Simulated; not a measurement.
# CH4ClGa: results and run times by method

CH4ClGa has 7 atoms, and is taken here as neutral and with spin multiplicity 1. A geometry optimisation at the B3LYP-D4/def2-SVP level (84 basis functions) took 12 s, on 2 threads of an Arm Neoverse V1.

Neighbour distances at the start: Ga–Cl 2.24 Å, C–H 1.10 to 1.11 Å. No bond of normal length joins GaCl and CH4, which come within 2.77 Å. Geometry optimisation, computed with an electronic-structure code. Settings: def2-SVP (84 functions). B3LYP-D4 took 12 s on 2 threads of an Arm Neoverse V1. Result: energy −2425.28923 hartree, dipole 2.08 D.

Neighbour distances at the start: Ga–Cl 2.27 Å, C–H 1.10 to 1.11 Å. No bond of normal length joins GaCl and CH4, which come within 2.77 Å. Geometry optimisation, run with an electronic-structure code. Settings: def2-SVP (84 functions). BLYP-D4 took 8.9 s on 2 threads of an Intel Xeon Platinum 8488C (Sapphire Rapids). Result: energy −2425.25801 hartree, dipole 1.98 D.

The B3LYP-D4 run was launched with `dft run input.yaml --threads 2 --pin off --max-ram 3072MiB --backend cpu --events-out ev --progress --plain --runs-dir out`.

Times are wall-clock times, each measured once on a host shared with other jobs, which makes it rough. The times of the program are those of a development build of December 2026. Unless noted, its times include a search for a lower state from other starts. Results belong to these settings; their convergence is not shown here.
